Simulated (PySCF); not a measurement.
# Timings for C3H8O2Si: PBE, B3LYP and more

C3H8O2Si (SMILES [SiH3]OC1COC1) has 14 atoms, and is taken here as neutral and with spin multiplicity 1. An NMR calculation at the B3LYP/pcSseg-1 level (149 basis functions) finished in 23 s in PySCF, on 1 thread of an Arm Neoverse N1. Every run below took under a minute.

Neighbour distances include: Si–O 1.67 Å, C–O 1.39 to 1.42 Å, C–C 1.53 to 1.54 Å, Si–H 1.49 to 1.50 Å. NMR calculations, computed with PySCF 2.14.0 (with in-house routines). Settings: pcSseg-1 (149 functions); density fitting. Each run used 1 thread of an Arm Neoverse N1.

| Method | Mean C shielding (ppm) | Mean H shielding (ppm) | HOMO–LUMO gap (eV) | Wall time |
| --- | --- | --- | --- | --- |
| BLYP | 92.5 | 26.59 | 5.08 | 33 s |
| PBE | 98.7 | 26.36 | 5.02 | 33 s |
| B3LYP | 99.1 | 26.73 | 7.06 | 23 s |
| BHandHLYP | 107.4 | 26.95 | 9.99 | 23 s |
| PBE0 | 106.2 | 26.60 | 7.52 | 24 s |

At the same numerical settings on the same kind of machine, PBE0 took about 0.71 times as long as PBE. A ratio under one can come from fewer iterations or a quieter host.

Times are wall-clock times, each measured once on a host shared with other jobs, which makes it rough. The results hold for the settings shown, and need not be converged.
